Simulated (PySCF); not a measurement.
The cost of calculations on C4H2N2

C4H2N2 (SMILES [H]N=C(C#C)C#N) has 8 atoms, and is taken here as neutral and with spin multiplicity 1. An NMR calculation at the PBE0/pcSseg-1 level (112 basis functions) needed 6.0 s in PySCF, on 1 thread of an Arm Neoverse V2. Every run below took under ten seconds.

Neighbour distances: C–N 1.14 to 1.27 Å, C–C 1.20 to 1.43 Å, N–H 1.02 Å, C–H 1.05 Å. NMR calculations, computed with PySCF 2.14.0 (with in-house routines). Settings: density fitting. Each one ran with 1 thread of an Arm Neoverse V2.

Method     Basis                      Mean C shielding (ppm)  Mean H shielding (ppm)  HOMO–LUMO gap (eV)  Wall time  Notes
BHandHLYP  def2-TZVP (198 functions)  81.2                    24.24                   8.21                9.4 s
PBE0       pcSseg-1 (112 functions)   78.6                    23.52                   6.12                6.0 s      also field gradients

No ratio is drawn from the two times, since the runs differ in settings.

Times are wall-clock times, each measured once on a host shared with other jobs, which makes it rough. The results hold for the settings shown, and need not be converged.
